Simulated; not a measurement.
# B31BiAs32 at 2 levels of theory: results, times and hardware

The system is a supercell of composition B31BiAs32 with a charge of +2 per cell. A run at the HSE06 level (64 atoms, 1×1×1 shifted k mesh) needed 17 s, on one NVIDIA GB200 GPU and 8 threads of an Arm Neoverse V2. Every run below took under a minute.

Cell: 64 atoms, edges of 9.536 Å, angles of 90°, 13.55 Å³ per atom. Single point with forces, populations and analysis of states, run with an electronic-structure code. Settings: plane waves to 420 eV with PAW; a 1×1×1 shifted k mesh; no spin polarisation; symmetry off. HSE06 took 17 s on one NVIDIA GB200 GPU and 8 threads of an Arm Neoverse V2. Result: largest force 0.308 eV/Å.

At one k point in this cell, the results of HSE06 may be off.

Starting cell: 64 atoms, edges of 9.536 Å, angles of 90°, 13.55 Å³ per atom. Its atoms' positions may differ from those above. Relaxation of the atoms, computed with an electronic-structure code. Further output: populations. Settings: plane waves to 420 eV with PAW; a 1×1×1 shifted k mesh; no spin polarisation; symmetry off. PBEsol took 4.4 s on one NVIDIA GB200 GPU and 8 threads of an Arm Neoverse V2. Result: gap 1.18 eV.

The HSE06 run was launched with `dft run in.yaml --threads 8 --pin off --max-ram 118750MiB --runs-dir r --events-out ev --progress --plain --backend cuda --devices 0, --max-vram 170GiB`.

Each time is the wall time of a single run on a shared host, where other jobs can slow it. Other jobs may have used the GPU too. The times of the program are those of a development build of December 2026. Gaps lie between the cell's highest filled and lowest empty level on the k mesh. The results hold for the settings shown, and need not be converged.
